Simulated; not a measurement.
# What HF and r²SCAN cost for AlGeNH5F

AlGeNH5F has 9 atoms, and is taken here as neutral and with spin multiplicity 1. A run at the r²SCAN-D4/def2-SVP level (103 basis functions) finished in 2.1 s, on 2 threads of an Arm Neoverse V1. Every run below took under ten seconds.

Neighbour distances include: Al–Ge 2.76 Å, Ge–F 1.83 Å, Ge–N 2.03 Å, Al–N 1.97 Å. Single points, computed with an electronic-structure code. Each one ran with 2 threads of an Arm Neoverse V1.

| Method | Basis | Energy (hartree) | Wall time | Notes |
| --- | --- | --- | --- | --- |
| r²SCAN-D4 | def2-SVP (103 functions) | −2476.52047 | 2.1 s | no search from other starts |
| HF | STO-3G (42 functions) | −2445.44493 | 0.22 s |  |

No cost ratio is given, since the runs differ in settings.

The r²SCAN-D4/def2-SVP run was launched with `dft run input.yaml --threads 2 --pin off --max-ram 4350MiB --events-out events.jsonl --progress --plain --runs-dir runs`.

Each time is the wall time of a single run on a host shared with other jobs, which makes it rough. The program was a development build of December 2026, and later builds may differ in speed. Unless noted, its times include a search for a lower state from other starts. The results hold for the settings shown, and need not be converged.
